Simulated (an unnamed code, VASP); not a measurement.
# Pd16 at 2 levels of theory: results, times and hardware

The system is an interface cell of composition Pd16. A relaxation of the atoms and part of the cell at the r²SCAN+rVV10 level (16 atoms, 16×16×4 k mesh) took 25 min in the unnamed code, on 4 threads of an Intel Xeon 6975P-C (Granite Rapids).

Starting cell: 16 atoms, edges of 2.752, 6.154 and 14.992 Å, angles of 90°, 90° and 102.9°. Relaxation of the atoms and part of the cell, run with the unnamed code. Further output: fields on a grid. Settings: plane waves to 500 eV with PAW (an earlier set); a 16×16×4 k mesh; no spin polarisation. r²SCAN+rVV10 took 25 min on 4 threads of an Intel Xeon 6975P-C (Granite Rapids). Result: no gap.

Another structure of this composition: 16 atoms, edges of 2.787, 4.828 and 19.505 Å, angles of 90°, 90° and 106.8°. Single point with forces and stress, run with VASP 6.6.1. Settings: plane waves to 400 eV with PAW (Pd); a 14×14×3 k mesh; no spin polarisation; PBE. Result: no gap.

The r²SCAN+rVV10 run was launched with `dft run input.yaml --threads 4 --pin off --max-ram 10240MiB --backend cpu --events-out ev --progress --plain --runs-dir out`.

Times are wall-clock times, each measured once on a shared host, where other jobs can slow it. The unnamed code was a development build of December 2026, and later builds may differ in speed. The results hold for the settings shown, and need not be converged.
